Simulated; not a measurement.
# How long does r²SCAN take for C2HAlNaO?

C2HAlNaO has 6 atoms, and is taken here as neutral and with spin multiplicity 2. A run at the r²SCAN-D4/def2-SVP level (80 basis functions) needed 6.0 s, on 1 thread of an Arm Neoverse V2. Every run below took under ten seconds.

Neighbour distances include: Na–Al 2.69 Å, Al–O 1.80 Å, Al–C 1.98 to 2.18 Å, Na–O 2.02 Å. Single points, run with an electronic-structure code. Settings: unrestricted. Each one ran with 1 thread of an Arm Neoverse V2.

| Method | Basis | Energy (hartree) | Wall time | Notes |
| --- | --- | --- | --- | --- |
| r²SCAN-D4 | def2-SVP (80 functions) | −556.31164 | 6.0 s | no search from other starts |
| HF | STO-3G (34 functions) | −547.97017 | 0.50 s |  |

No cost ratio is given, since the runs differ in settings. ⟨S²⟩ of the unrestricted determinant reaches 1.05, against 0.75 for a pure spin state.

The r²SCAN-D4/def2-SVP run was launched with `dft run input.yaml --threads 1 --pin off --max-ram 2610MiB --events-out events.jsonl --progress --plain --runs-dir runs`.

Each time is the wall time of a single run on a shared host, where other jobs can slow it. The times of the program are those of a development build of December 2026. Unless noted, its times include a search for a lower state from other starts. Results belong to these settings; their convergence is not shown here.
